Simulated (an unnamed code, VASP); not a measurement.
# Ti4: results and run times by method

The system is a slab of composition Ti4. A run at the r²SCAN level (4 atoms, 14×9×1 k mesh) finished in 24 min in VASP, with 1 MPI rank on an Intel Xeon.

Starting cell: 4 atoms, edges of 2.894, 2.894 and 30.765 Å, angles of 90°, 90° and 120°. Relaxation of the atoms, computed with the unnamed code. Further output: fields on a grid. Settings: plane waves to 420 eV with PAW (an earlier set); a 15×15×1 k mesh; no spin polarisation; PBE-D3(BJ). Result: no gap.

Another structure of this composition: 4 atoms, edges of 2.936, 4.638 and 19.390 Å, angles of 90°. Single point with forces and stress, computed with VASP 6.6.1. Settings: plane waves to 440 eV with PAW (Ti_sv); a 14×9×1 k mesh; no spin polarisation. r²SCAN took 24 min with 1 MPI rank on an Intel Xeon. Result: no gap, largest force 0.042 eV/Å.

The time of r²SCAN includes a first step with PBE, which took 5.3 min.

Each step of the r²SCAN run was launched with `mpirun -np 1 vasp_std > vasp.out`.

Each time is the wall time of a single run on a shared host, where other jobs can slow it. The unnamed code was a development build of December 2026. The results hold for the settings shown, and need not be converged.
